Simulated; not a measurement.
# Timings for C5H3Cl: r²SCAN, CCSD(T) and more

C5H3Cl (SMILES C#CC#CCCl) has 9 atoms, and is taken here as neutral and with spin multiplicity 1. A run at the CCSD(T)/def2-SVP level (103 basis functions) finished in 8.7 s, on 2 threads of an Intel Xeon at 2.7 GHz. Every run below took under ten seconds.

Neighbour distances: C–Cl 1.82 Å, C–C 1.22 to 1.44 Å, C–H 1.07 to 1.10 Å. Single points, run with an electronic-structure code. Hardware for each run: 2 threads of an Intel Xeon at 2.7 GHz.

| Method | Basis | Energy (hartree) | Correlation energy (hartree) | Wall time | Notes |
| --- | --- | --- | --- | --- | --- |
| MP2 | def2-TZVPP (239 functions) | −651.48834 | −0.95632 | 6.6 s | 10 frozen orbitals |
| CCSD(T) | def2-SVP (103 functions) | −650.99942 | −0.84023 | 8.7 s | 10 frozen orbitals |

No ratio is drawn from the two times, since the runs differ in settings.

Another geometry was used too. Neighbour distances: C–Cl 1.81 Å, C–C 1.20 to 1.43 Å, C–H 1.05 to 1.09 Å. Single point, computed with an electronic-structure code. Settings: def2-SVP (103 functions); no search from other starts. r²SCAN-D4 took 1.5 s on 2 threads of an Intel Xeon at 2.7 GHz. Result: energy −651.96225 hartree.

The CCSD(T)/def2-SVP run was launched with `dft run input.yaml --threads 2 --pin off --max-ram 4350MiB --events-out events.jsonl --progress --plain --runs-dir runs`.

Each time is the wall time of a single run on a host shared with other jobs, which makes it rough. The program was a development build of December 2026, and later builds may differ in speed. Unless noted, its times include a search for a lower state from other starts. Results belong to these settings; their convergence is not shown here.
